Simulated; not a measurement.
# Na2PtH6O6 at 2 levels of theory: results, times and hardware

The system is a crystal of composition Na2PtH6O6. A run at the r²SCAN level (15 atoms, 5×5×5 k mesh) took 25 s, on 1 thread of an Intel Xeon Platinum 8375C (Ice Lake). Every run below took under a minute.

Cell: 15 atoms, space group P-3, edges of 5.831, 5.831 and 4.755 Å, angles of 90°, 90° and 120°, 9.33 Å³ per atom. Single points with forces, stress, populations and field gradients, computed with an electronic-structure code. Settings: a 5×5×5 k mesh; no spin polarisation. Each run used 1 thread of an Intel Xeon Platinum 8375C (Ice Lake).
- PBE (plane waves to 420 eV with PAW): 11 s; gap 2.66 eV, pressure 0.8 GPa, largest force 0.003 eV/Å
- r²SCAN (plane waves to 500 eV with PAW; also fields on a grid): 25 s; gap 3.07 eV, pressure −3.3 GPa, largest force 0.448 eV/Å

No ratio is drawn from the two times, since the runs differ in settings.

The r²SCAN run was launched with `dft run input.yaml --threads 1 --pin off --max-ram 2560MiB --backend cpu --events-out ev --progress --plain --runs-dir out`.

Times are wall-clock times, each measured once on a shared host, where other jobs can slow it. The times of the program are those of a development build of December 2026. Gaps are read on the k mesh, which can miss the band edges. Results belong to these settings; their convergence is not shown here.
